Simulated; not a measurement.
# Al2H6O6: results and run times by method

Al2H6O6 has 14 atoms, and is taken here as neutral and with spin multiplicity 1. A run at the CCSD(T)/def2-TZVP level (280 basis functions) took 4.9 min, on 8 threads of an Intel Xeon at 2.7 GHz. Every run below took under ten minutes.

Neighbour distances: Al–Al 2.64 Å, Al–O 1.69 to 1.91 Å, Al–H 1.87 Å, O–H 0.96 to 1.18 Å. The geometry comes from a search for a transition state. Single points, run with an electronic-structure code. Each run used 8 threads of an Intel Xeon at 2.7 GHz.

| Method | Basis | Energy (hartree) | Dipole (D) | Wall time | Notes |
| --- | --- | --- | --- | --- | --- |
| LDA | def2-TZVPP | −935.12900 | 1.66 | 3.2 s | also forces |
| PBE-D4 | def2-TZVPP | −939.70044 | 1.68 | 4.3 s | also forces |
| B97M-V | def2-TZVPP | −940.18031 | 1.72 | 9.3 s | also forces |
| r²SCAN-D4 | def2-TZVPP | −940.18727 | 1.71 | 6.7 s | also forces |
| B3LYP-D4 | def2-TZVPP | −940.50825 | 1.69 | 7.7 s | also forces |
| PBE0-D4 | def2-TZVPP | −939.74025 | 1.69 | 6.6 s | also forces |
| ωB97M-V | def2-TZVPP | −940.29178 | 1.70 | 14 s | also forces |
| B2PLYP | def2-TZVPP | −939.93618 | – | 9.4 s |  |
| MP2 | def2-TZVPP | −938.75850 | – | 7.1 s |  |
| CCSD(T) | def2-TZVP (280 functions) | −938.79463 | – | 4.9 min |  |

On like hardware and at like settings, r²SCAN-D4/def2-TZVPP took about 1.5 times as long as PBE-D4/def2-TZVPP, and ωB97M-V/def2-TZVPP about 3.2 times. No ratio to PBE-D4/def2-TZVPP is drawn for B2PLYP/def2-TZVPP, MP2/def2-TZVPP or CCSD(T)/def2-TZVP, since the runs differ in settings.

The CCSD(T)/def2-TZVP run was launched with `dft run input.yaml --threads 8 --pin off --max-ram 18432MiB --backend cpu --events-out ev --progress --plain --runs-dir out`.

Times are wall-clock times, each measured once on a shared host, where other jobs can slow it. The program was a development build of December 2026, and later builds may differ in speed. Unless noted, its times include a search for a lower state from other starts. The results hold for the settings shown, and need not be converged.
